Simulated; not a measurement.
# NbOF4: results and run times by method

NbOF4 has 6 atoms, and is taken here with a charge of −1 and with spin multiplicity 1. A run at the CCSD(T)/def2-SVPD level (149 basis functions) finished in 63 s, on 4 threads of an Arm Neoverse V1, building on an earlier run.

Neighbour distances: Nb–F 1.94 Å, Nb–O 1.72 Å. Single points, run with an electronic-structure code. Settings: no search from other starts. Each one ran with 4 threads of an Arm Neoverse V1.

| Method | Basis | Energy (hartree) | Correlation energy (hartree) | HOMO–LUMO gap (eV) | Wall time | Notes |
| --- | --- | --- | --- | --- | --- | --- |
| PBE-D4 | def2-TZVPD (240 functions) | −531.82429 | – | 5.16 | 2.5 s | core potential; started from an earlier run |
| revPBE-D4 | def2-TZVPD (240 functions) | −532.14011 | – | 5.17 | 2.6 s | core potential; started from an earlier run |
| r²SCAN-D4 | def2-TZVPD (240 functions) | −532.08039 | – | 5.62 | 4.8 s | core potential; started from an earlier run |
| HF | STO-3G (52 functions) | −4182.21789 | – | 15.58 | 0.30 s |  |
| B3LYP-D4 | def2-TZVPD (240 functions) | −532.26175 | – | 7.14 | 4.0 s | core potential; started from an earlier run |
| CAM-B3LYP-D4 | def2-TZVPD (240 functions) | −532.08888 | – | 10.31 | 4.3 s | core potential; started from an earlier run |
| PBE0-D4 | def2-TZVPD (240 functions) | −531.75539 | – | 7.70 | 3.5 s | core potential; started from an earlier run |
| PBE-QIDH | def2-TZVPD (240 functions) | −531.62266 | – | – | 7.5 s | 5 frozen orbitals; core potential; started from an earlier run |
| MP2 | def2-TZVPD (240 functions) | −531.27900 | −1.69812 | – | 4.3 s | 5 frozen orbitals; core potential; started from an earlier run |
| RPA@PBE | def2-TZVPD (240 functions) | −531.91296 | −2.45153 | – | 7.5 s | 5 frozen orbitals; core potential; started from an earlier run |
| CCSD(T) | def2-SVPD (149 functions) | −530.38619 | −1.38377 | – | 63 s | 5 frozen orbitals; core potential; started from an earlier run |

No ratio to PBE-D4/def2-TZVPD is drawn for the higher levels, because of different settings or a start from an earlier run.

The CCSD(T)/def2-SVPD run was launched with `dft run in.yaml --threads 4 --pin off --events-out ev --progress --plain --max-ram 3916MiB`.

Times are wall-clock times, each measured once on a shared host, where other jobs can slow it. The program was a development build of December 2026, and later builds may differ in speed. The results hold for the settings shown, and need not be converged.
